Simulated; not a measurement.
What r²SCAN and CCSD(T) cost for C6H6N2O

C6H6N2O (SMILES CC=C1C=C(C=O)N=N1) has 15 atoms, and is taken here as neutral and with spin multiplicity 1. A run at the CCSD(T)/def2-SVP level (156 basis functions) took 2.2 min, on 2 threads of an Arm Neoverse V1. Every run below took under five minutes.

Neighbour distances include: C–O 1.21 Å, N–N 1.27 Å, C–N 1.42 Å, C–C 1.36 to 1.48 Å. Single points, run with an electronic-structure code. Each run used 2 threads of an Arm Neoverse V1.

Method   Basis                       Energy (hartree)  Correlation energy (hartree)  Wall time  Notes
MP2      def2-TZVPP (363 functions)  −416.09942        −1.56756                      31 s       9 frozen orbitals
CCSD(T)  def2-SVP (156 functions)    −415.44139        −1.38435                      2.2 min    9 frozen orbitals

No ratio is drawn from the two times, since the runs differ in settings.

Another geometry was used too. Neighbour distances include: C–O 1.21 Å, N–N 1.25 Å, C–N 1.40 to 1.41 Å, C–C 1.35 to 1.47 Å. Single point, run with an electronic-structure code. Settings: def2-SVP (156 functions); no search from other starts. r²SCAN-D4 took 4.5 s on 2 threads of an Arm Neoverse V1. Result: energy −416.35209 hartree, HOMO–LUMO gap 1.56 eV.

The CCSD(T)/def2-SVP run was launched with:
    dft run input.yaml --threads 2 --pin off --max-ram 5220MiB --events-out events.jsonl --progress --plain --runs-dir runs

Times are wall-clock times, each measured once on a host shared with other jobs, which makes it rough. The program was a development build of December 2026, and later builds may differ in speed. Unless noted, its times include a search for a lower state from other starts. Results belong to these settings; their convergence is not shown here.
